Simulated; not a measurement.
# What PBE and CCSD(T) cost for C5H14NNbO3

C5H14NNbO3 has 24 atoms, and is taken here as neutral and with spin multiplicity 1. A run at the CCSD(T)/def2-TZVP level (403 basis functions) needed 38 s, on one NVIDIA H100 GPU and 2 threads of an AMD EPYC 7R13 (Zen 3), building on an earlier run. Every run below took under a minute.

Neighbour distances include: Nb–O 1.91 Å, Nb–N 1.77 Å, C–O 1.40 Å, C–N 1.43 Å. Single points, run with an electronic-structure code. Settings: def2-TZVP (403 functions); no search from other starts; core potential; started from an earlier run. Hardware for each run: one NVIDIA H100 GPU and 2 threads of an AMD EPYC 7R13 (Zen 3).

| Method | Energy (hartree) | Correlation energy (hartree) | HOMO–LUMO gap (eV) | Dipole (D) | Wall time | Notes |
| --- | --- | --- | --- | --- | --- | --- |
| PBE-D4 | −536.19650 | – | 4.94 | – | 2.3 s | density fitting |
| r²SCAN-D4 | −536.50198 | – | 5.32 | – | 2.6 s | density fitting |
| PBE0-D4 | −536.17234 | – | 7.03 | 1.68 | 4.0 s | density fitting; also forces |
| r²SCAN0-D4 | −536.37768 | – | 7.31 | – | 2.9 s | density fitting |
| ωB97M-V | −536.41860 | – | 10.59 | 1.64 | 5.5 s | density fitting; also forces |
| B2PLYP | −536.24087 | – | – | – | 3.2 s | 9 frozen orbitals; density fitting |
| RPA@PBE | −536.46907 | −3.38741 | – | – | 4.5 s | 9 frozen orbitals |
| CCSD(T) | −535.53831 | −2.31565 | – | – | 38 s | 9 frozen orbitals |

No ratio to PBE-D4 is drawn for the higher levels, because of different settings or a start from an earlier run.

The CCSD(T) run was launched with `dft run in.yaml --threads 2 --pin off --events-out ev --progress --plain --max-ram 20480MiB --backend cuda --devices 0, --max-vram 18GiB`.

Each time is the wall time of a single run on a shared host, where other jobs can slow it. Other jobs may have used the GPU too. The program was a development build of December 2026, and later builds may differ in speed. Results belong to these settings; their convergence is not shown here.
